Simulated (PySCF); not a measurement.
# How long does ωB97X take for C2H6BFO3?

C2H6BFO3 (SMILES CC(F)OB(O)O) has 13 atoms, and is taken here as neutral and with spin multiplicity 1. A run at the ωB97X-D3(BJ)/ma-def2-TZVP level (281 basis functions) finished in 19 s in PySCF, on 1 thread of an Arm Neoverse V1. Every run below took under a minute.

Neighbour distances include: C–F 1.38 Å, C–O 1.38 Å, B–O 1.36 to 1.37 Å, C–C 1.50 Å. Single points, computed with PySCF 2.14.0 (with in-house routines). Settings: density fitting. Each one ran with 1 thread of an Arm Neoverse V1.

| Method | Basis | Energy (hartree) | HOMO–LUMO gap (eV) | Dipole (D) | Wall time |
| --- | --- | --- | --- | --- | --- |
| HF | def2-SV(P) (110 functions) | −427.75771 | 17.95 | 1.89 | 1.1 s |
| ωB97X-D3(BJ) | ma-def2-TZVP (281 functions) | −430.64506 | 12.45 | 1.73 | 19 s |

No cost ratio is given, since the runs differ in settings.

Times are wall-clock times, each measured once on a host shared with other jobs, which makes it rough. Results belong to these settings; their convergence is not shown here.
